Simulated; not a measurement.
CrCl: results and run times by method

CrCl has 2 atoms, and is taken here as neutral and with spin multiplicity 6, which need not be its ground state. A run at the CCSDT(Q)/def2-SVP level (49 basis functions) finished in 31 s, on 1 thread of an Arm Neoverse V2. Every run below took under a minute.

Neighbour distances: Cr–Cl 2.20 Å. Single points, computed with an electronic-structure code. Settings: def2-SVP (49 functions). Each run used 1 thread of an Arm Neoverse V2.

Method    Energy (hartree)  Correlation energy (hartree)  Wall time  Notes
PBE       −1503.98742       –                             6.5 s      unrestricted
B97M-V    −1504.05105       –                             36 s       unrestricted
r²SCAN    −1504.36930       –                             21 s       unrestricted
HF        −1502.60328       –                             2.6 s      unrestricted
B3LYP     −1504.44484       –                             2.4 s      unrestricted
PBE0      −1504.05534       –                             2.2 s      unrestricted
ωB97M-V   −1504.32322       –                             13 s       unrestricted
PBE-QIDH  −1503.70337       –                             4.1 s      14 frozen orbitals; unrestricted
MP2       −1502.96077       −0.36082                      6.0 s      no frozen orbitals; restricted open-shell; also forces
RPA@PBE   −1502.93471       −0.36189                      9.5 s      14 frozen orbitals; unrestricted
CCSD(T)   −1502.82724       −0.22396                      9.5 s      14 frozen orbitals; unrestricted
CCSDT(Q)  −1502.82828       −0.22500                      31 s       14 frozen orbitals; unrestricted

No ratio to PBE is drawn for the higher levels, because of different settings or searches for a lower state. CCSDT(Q) lies 1.04 millihartree below CCSD(T).

The CCSDT(Q) run was launched with:
    dft run in.yaml --threads 1 --pin off --events-out ev --progress --plain --max-ram 2393MiB

Each time is the wall time of a single run on a host shared with other jobs, which makes it rough. The program was a development build of December 2026, and later builds may differ in speed. Unless noted, its times include a search for a lower state from other starts. Results belong to these settings; their convergence is not shown here.
